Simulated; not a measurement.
CuGeSiH5: results and run times by method

CuGeSiH5 has 8 atoms, and is taken here as neutral and with spin multiplicity 1. A run at the CCSD(T)/def2-TZVP level (160 basis functions) finished in 1.7 min, on 2 threads of an Arm Neoverse V1. Every run below took under five minutes.

Neighbour distances include: Cu–Ge 2.39 Å, Ge–Si 2.55 Å, Cu–Si 2.35 Å, Ge–H 1.71 Å. Single points, run with an electronic-structure code. Hardware for each run: 2 threads of an Arm Neoverse V1.

Method   Basis                       Energy (hartree)  Correlation energy (hartree)  HOMO–LUMO gap (eV)  Dipole (D)  Wall time  Notes
PBE0     def2-TZVPD (190 functions)  −4009.39056       –                             4.43                2.13        9.9 s      also forces
CCSD(T)  def2-TZVP (160 functions)   −4007.16202       −1.05351                      –                   –           1.7 min    19 frozen orbitals

No cost ratio is given, since the runs differ in settings.

The CCSD(T)/def2-TZVP run was launched with:
    dft run input.yaml --threads 2 --pin off --max-ram 4350MiB --events-out events.jsonl --progress --plain --runs-dir runs

Times are wall-clock times, each measured once on a shared host, where other jobs can slow it. The program was a development build of December 2026, and later builds may differ in speed. Unless noted, its times include a search for a lower state from other starts. Results belong to these settings; their convergence is not shown here.
